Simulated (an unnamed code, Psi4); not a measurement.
# What PBE and CCSD(T) cost for InHF

InHF has 3 atoms, and is taken here with a charge of +1 and with spin multiplicity 1. A run at the CCSD(T)/def2-TZVPP level (95 basis functions) finished in 17 s in the unnamed code, on 1 thread of an Arm Neoverse V1. Every run below took under a minute.

Neighbour distances: In–F 1.97 Å, In–H 1.78 Å. Single points, computed with the unnamed code.

| Method | Basis | Energy (hartree) | Correlation energy (hartree) | Wall time | Hardware | Notes |
| --- | --- | --- | --- | --- | --- | --- |
| BLYP | STO-3G (33 functions) | −5783.44494 | – | 1.6 s | 1 thread, Arm Neoverse V2 |  |
| PBE | STO-3G (33 functions) | −5782.91368 | – | 1.4 s | 1 thread, Arm Neoverse V2 |  |
| r²SCAN | STO-3G (33 functions) | −5783.76445 | – | 3.9 s | 1 thread, Arm Neoverse V2 |  |
| HF | STO-3G (33 functions) | −5781.26333 | – | 0.44 s | 1 thread, Arm Neoverse V2 |  |
| B3LYP | STO-3G (33 functions) | −5783.58664 | – | 1.6 s | 1 thread, Arm Neoverse V2 |  |
| HSE06 | STO-3G (33 functions) | −5783.25944 | – | 1.7 s | 1 thread, Arm Neoverse V2 |  |
| PBE0 | STO-3G (33 functions) | −5783.24281 | – | 1.4 s | 1 thread, Arm Neoverse V2 |  |
| B2PLYP | STO-3G (33 functions) | −5783.03814 | – | 2.1 s | 1 thread, Arm Neoverse V2 | 19 frozen orbitals |
| MP2 | STO-3G (33 functions) | −5781.32508 | −0.06175 | 0.50 s | 1 thread, Arm Neoverse V2 | 19 frozen orbitals |
| RPA@PBE | STO-3G (33 functions) | −5781.39544 | −0.18657 | 2.0 s | 1 thread, Arm Neoverse V2 | 19 frozen orbitals |
| CCSD(T) | STO-3G (33 functions) | −5781.35616 | −0.09284 | 0.60 s | 1 thread, Arm Neoverse V2 | 19 frozen orbitals |
| CCSD(T) | def2-TZVPP (95 functions) | −289.49677 | −0.52913 | 17 s | 1 thread, Arm Neoverse V1 | 5 frozen orbitals; core potential |
| CCSDT | STO-3G (33 functions) | −5781.35750 | −0.09418 | 0.91 s | 1 thread, Arm Neoverse V2 | 19 frozen orbitals |
| CCSDT(Q) | STO-3G (33 functions) | −5781.36118 | −0.09786 | 1.1 s | 1 thread, Arm Neoverse V2 | 19 frozen orbitals |
| CCSDTQ | STO-3G (33 functions) | −5781.35844 | −0.09511 | 21 s | 1 thread, Arm Neoverse V2 | 19 frozen orbitals |
| full CI | STO-3G (33 functions) | −5781.35812 | – | 2.6 s | 1 thread, Arm Neoverse V2 | 19 frozen orbitals |

At the same numerical settings on the same kind of machine, B2PLYP/STO-3G took about 1.5 times as long as PBE/STO-3G, RPA@PBE/STO-3G about 1.4 times and full CI/STO-3G about 1.9 times. No ratio to PBE/STO-3G is drawn for some of the others, because of different hardware or settings or a very short run. CCSDTQ/STO-3G lies 2.28 millihartree below CCSD(T)/STO-3G.

The geometry is the same as above. Single points, computed with Psi4 1.11. Settings: core potential.

| Method | Basis | Energy (hartree) | Correlation energy (hartree) | HOMO–LUMO gap (eV) | Notes |
| --- | --- | --- | --- | --- | --- |
| PBE | def2-TZVPP (95 functions) | −290.20793 | – | 2.61 | also forces |
| r²SCAN | def2-TZVPP (95 functions) | −290.32368 | – | 3.09 | also forces |
| PBE0 | def2-TZVPP (95 functions) | −290.19695 | – | 5.12 | also forces |
| CCSD(T) | LANL2DZ (19 functions) | −101.68072 | −0.17155 | – | no frozen orbitals; unrestricted; density fitting; Cartesian functions |

The CCSD(T)/def2-TZVPP run was launched with `dft run in.yaml --threads 1 --pin off --max-ram 2610MiB --events-out events.jsonl --progress --plain --runs-dir runs`.

Times are wall-clock times, each measured once on a host shared with other jobs, which makes it rough. The times of the unnamed code are those of a development build of December 2026. Unless noted, its times include a search for a lower state from other starts. Results belong to these settings; their convergence is not shown here.
